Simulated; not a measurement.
# C2H4S: results and run times by method

C2H4S has 7 atoms, and is taken here with a charge of +1 and with spin multiplicity 2. A run at the CCSD(T)/def2-TZVPP level (160 basis functions) took 38 s, on 4 threads of an Arm Neoverse V1.

Neighbour distances: C–S 1.61 Å, C–C 1.48 Å, C–H 1.09 to 1.10 Å. Single points, run with an electronic-structure code. Settings: unrestricted. Hardware for each run: 4 threads of an Arm Neoverse V1.

| Method | Basis | Energy (hartree) | Correlation energy (hartree) | Wall time | Notes |
| --- | --- | --- | --- | --- | --- |
| PBE-D4 | def2-TZVPP (160 functions) | −476.22960 | – | 1.6 s |  |
| r²SCAN-D4 | def2-TZVPP (160 functions) | −476.42971 | – | 3.2 s |  |
| B3LYP-D4 | def2-TZVPP (160 functions) | −476.53194 | – | 1.8 s |  |
| PBE0-D4 | def2-TZVPP (160 functions) | −476.26904 | – | 1.8 s |  |
| ωB97M-V | def2-TZVPP (160 functions) | −476.43515 | – | 5.5 s |  |
| B2PLYP | def2-TZVPP (160 functions) | −476.30282 | – | 3.5 s | 7 frozen orbitals |
| MP2 | def2-QZVPP (304 functions) | −475.83509 | −0.48956 | 21 s | 7 frozen orbitals |
| CCSD(T) | def2-TZVPP (160 functions) | −475.85381 | −0.52316 | 38 s | 7 frozen orbitals |

No ratio to PBE-D4/def2-TZVPP is drawn for the higher levels, because of different settings or searches for a lower state.

The CCSD(T)/def2-TZVPP run was launched with `dft run in.yaml --threads 4 --pin off --events-out ev --progress --plain --max-ram 10444MiB`.

Times are wall-clock times, each measured once on a host shared with other jobs, which makes it rough. The times of the program are those of a development build of December 2026. Unless noted, its times include a search for a lower state from other starts. The results hold for the settings shown, and need not be converged.
